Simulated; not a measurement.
# What LDA and r²SCAN cost for SiO2

The system is a crystal of composition SiO2. A relaxation of the atoms at the r²SCAN level (18 atoms, 4×4×4 k mesh) finished in 73 s, on 4 threads of an Intel Xeon Platinum 8175M (Skylake). Every run below took under five minutes.

Starting cell: 18 atoms, space group Pmma, edges of 5.238, 7.441 and 8.123 Å, angles of 90°, 17.59 Å³ per atom. Relaxations of the atoms, run with an electronic-structure code. Settings: a 4×4×4 k mesh; no spin polarisation.
- LDA (plane waves to 420 eV with PAW): 1.9 min on 4 threads of an Intel Xeon at 2.5 GHz (Skylake/Cascade Lake); gap 5.41 eV
- r²SCAN (plane waves to 500 eV with PAW): 73 s on 4 threads of an Intel Xeon Platinum 8175M (Skylake); gap 6.17 eV

No ratio is drawn from the two times, since the runs differ in hardware and settings.

The r²SCAN run was launched with `dft run input.yaml --threads 4 --pin off --max-ram 10240MiB --backend cpu --events-out ev --progress --plain --runs-dir out`.

Each time is the wall time of a single run on a host shared with other jobs, which makes it rough. The times of the program are those of a development build of December 2026. Gaps are read on the k mesh, which can miss the band edges. Results belong to these settings; their convergence is not shown here.
